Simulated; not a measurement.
# ScCd3 at 2 levels of theory: results, times and hardware

The system is a crystal of composition ScCd3. A relaxation of cell and atoms at the r²SCAN level (8 atoms, 6×6×8 k mesh) finished in 47 s, on 4 threads of an Intel Xeon Platinum 8375C (Ice Lake). Every run below took under five minutes.

Starting cell: 8 atoms, space group P6_3/mmc, edges of 6.354, 6.354 and 4.847 Å, angles of 90°, 90° and 120°, 21.19 Å³ per atom. Relaxations of cell and atoms, computed with an electronic-structure code. Settings: a 6×6×8 k mesh; no spin polarisation.

| Method | Basis | Relaxed volume (Å³/atom) | Gap (eV) | Wall time | Hardware |
| --- | --- | --- | --- | --- | --- |
| PBE | PAW, 420 eV | 21.75 | none | 98 s | 1 thread, Arm Neoverse V2 |
| r²SCAN | PAW, 500 eV | 21.10 | none | 47 s | 4 threads, Intel Xeon Platinum 8375C (Ice Lake) |

No cost ratio is given, since the runs differ in hardware and settings.

The r²SCAN run was launched with `dft run input.yaml --threads 4 --pin off --max-ram 8192MiB --backend cpu --events-out ev --progress --plain --runs-dir out`.

Each time is the wall time of a single run on a shared host, where other jobs can slow it. The times of the program are those of a development build of December 2026. Results belong to these settings; their convergence is not shown here.
